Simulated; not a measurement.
# BNHOClF at 4 levels of theory: results, times and hardware

BNHOClF (SMILES [O]NB(F)Cl) has 6 atoms, and is taken here as neutral and with spin multiplicity 2. A run at the MP2/def2-TZVPP level (180 basis functions) took 23 s, on 1 thread of an AMD EPYC (Zen 3). Every run below took under a minute.

Neighbour distances include: B–Cl 1.75 Å, N–O 1.28 Å, B–F 1.31 Å, B–N 1.43 Å. Single points, run with an electronic-structure code. Settings: unrestricted. Hardware for each run: 1 thread of an AMD EPYC (Zen 3).

| Method | Basis | Energy (hartree) | Correlation energy (hartree) | Dipole (D) | Wall time | Notes |
| --- | --- | --- | --- | --- | --- | --- |
| PBE0 | def2-TZVPD (209 functions) | −715.23177 | – | 2.19 | 31 s | also forces |
| MP2 | def2-TZVPP (180 functions) | −714.63933 | −0.92788 | – | 23 s | 9 frozen orbitals |
| CCSD(T) | def2-SVP (79 functions) | −714.00470 | −0.76089 | – | 43 s | 9 frozen orbitals |

No ratio to PBE0/def2-TZVPD is drawn for MP2/def2-TZVPP or CCSD(T)/def2-SVP, since the runs differ in settings.

Another geometry was used too. Neighbour distances include: B–Cl 1.70 Å, N–O 1.27 Å, B–F 1.33 Å, B–N 1.43 Å. Single point, run with an electronic-structure code. Settings: def2-SVP (79 functions); unrestricted; no search from other starts. r²SCAN-D4 took 7.2 s on 1 thread of an AMD EPYC (Zen 3). Result: energy −715.03565 hartree.

The MP2/def2-TZVPP run was launched with `dft run input.yaml --threads 1 --pin off --max-ram 2610MiB --events-out events.jsonl --progress --plain --runs-dir runs`.

Each time is the wall time of a single run on a host shared with other jobs, which makes it rough. The times of the program are those of a development build of December 2026. Unless noted, its times include a search for a lower state from other starts. Results belong to these settings; their convergence is not shown here.
